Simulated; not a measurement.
# What PBE and PBE0 cost for Ru5

Ru5 has 5 atoms, and is taken here as neutral and with spin multiplicity 1. A run at the PBE0-D4/def2-TZVP level (200 basis functions) finished in 14 s, on 4 threads of an Arm Neoverse N1. Every run below took under a minute.

Neighbour distances: Ru–Ru 2.27 to 3.21 Å. Single points, run with an electronic-structure code. Settings: def2-TZVP (200 functions); no search from other starts; core potential. Hardware for each run: 4 threads of an Arm Neoverse N1.

| Method | Energy (hartree) | HOMO–LUMO gap (eV) | Wall time | Notes |
| --- | --- | --- | --- | --- |
| PBE-D4 | −474.72710 | 0.32 | 8.5 s | started from an earlier run |
| r²SCAN-D4 | −474.70627 | 0.59 | 19 s | started from an earlier run |
| PBE0-D4 | −474.34672 | 2.18 | 14 s |  |

No ratio to PBE-D4 is drawn for r²SCAN-D4 or PBE0-D4, because of different settings or a start from an earlier run.

The PBE0-D4 run was launched with `dft run in.yaml --threads 4 --pin off --events-out ev --progress --plain --max-ram 4787MiB`.

Each time is the wall time of a single run on a host shared with other jobs, which makes it rough. The times of the program are those of a development build of December 2026. Results belong to these settings; their convergence is not shown here.
